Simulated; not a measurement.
# What HF and r²SCAN cost for BNSeF

BNSeF (SMILES B#[N+][Se]F) has 4 atoms, and is taken here with a charge of +1 and with spin multiplicity 1. A run at the r²SCAN-D4/def2-SVP level (74 basis functions) needed 2.9 s, on 1 thread of an Arm Neoverse V1. Every run below took under ten seconds.

Neighbour distances: Se–F 1.75 Å, N–Se 1.71 Å, B–N 1.26 Å. Single points, computed with an electronic-structure code. Each run used 1 thread of an Arm Neoverse V1.

| Method | Basis | Energy (hartree) | Wall time | Notes |
| --- | --- | --- | --- | --- |
| r²SCAN-D4 | def2-SVP (74 functions) | −2579.98484 | 2.9 s | no search from other starts |
| HF | STO-3G (33 functions) | −2549.23287 | 0.36 s |  |

No cost ratio is given, since the runs differ in settings.

The r²SCAN-D4/def2-SVP run was launched with `dft run input.yaml --threads 1 --pin off --max-ram 2610MiB --events-out events.jsonl --progress --plain --runs-dir runs`.

Each time is the wall time of a single run on a shared host, where other jobs can slow it. The program was a development build of December 2026, and later builds may differ in speed. Unless noted, its times include a search for a lower state from other starts. Results belong to these settings; their convergence is not shown here.
